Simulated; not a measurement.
# Timings for Li63ZrO32: PBEsol and HSE06

The system is a supercell of composition Li63ZrO32 with a charge of +1 per cell. A run at the HSE06 level (96 atoms, 1×1×1 shifted k mesh) finished in 12 s, on one NVIDIA GB200 GPU and 8 threads of an Arm Neoverse V2. Every run below took under a minute.

Cell: 96 atoms, edges of 9.160 Å, angles of 90°, 8.01 Å³ per atom. Single point with forces, populations and analysis of states, run with an electronic-structure code. Settings: plane waves to 420 eV with PAW; a 1×1×1 shifted k mesh; no spin polarisation; symmetry off. HSE06 took 12 s on one NVIDIA GB200 GPU and 8 threads of an Arm Neoverse V2. Result: gap 1.89 eV, largest force 0.309 eV/Å.

Starting cell: 96 atoms, edges of 9.160 Å, angles of 90°, 8.01 Å³ per atom. Its atoms' positions may differ from those above. Relaxation of the atoms, run with an electronic-structure code. Further output: populations. Settings: plane waves to 420 eV with PAW; a 1×1×1 shifted k mesh; no spin polarisation; symmetry off. PBEsol took 9.5 s on one NVIDIA GB200 GPU and 8 threads of an Arm Neoverse V2. Result: gap 0.85 eV.

The HSE06 run was launched with `dft run in.yaml --threads 8 --pin off --max-ram 118750MiB --runs-dir r --events-out ev --progress --plain --backend cuda --devices 0, --max-vram 170GiB`.

Each time is the wall time of a single run on a shared host, where other jobs can slow it. Other jobs may have used the GPU too. The times of the program are those of a development build of December 2026. Gaps lie between the cell's highest filled and lowest empty level on the k mesh. Results belong to these settings; their convergence is not shown here.
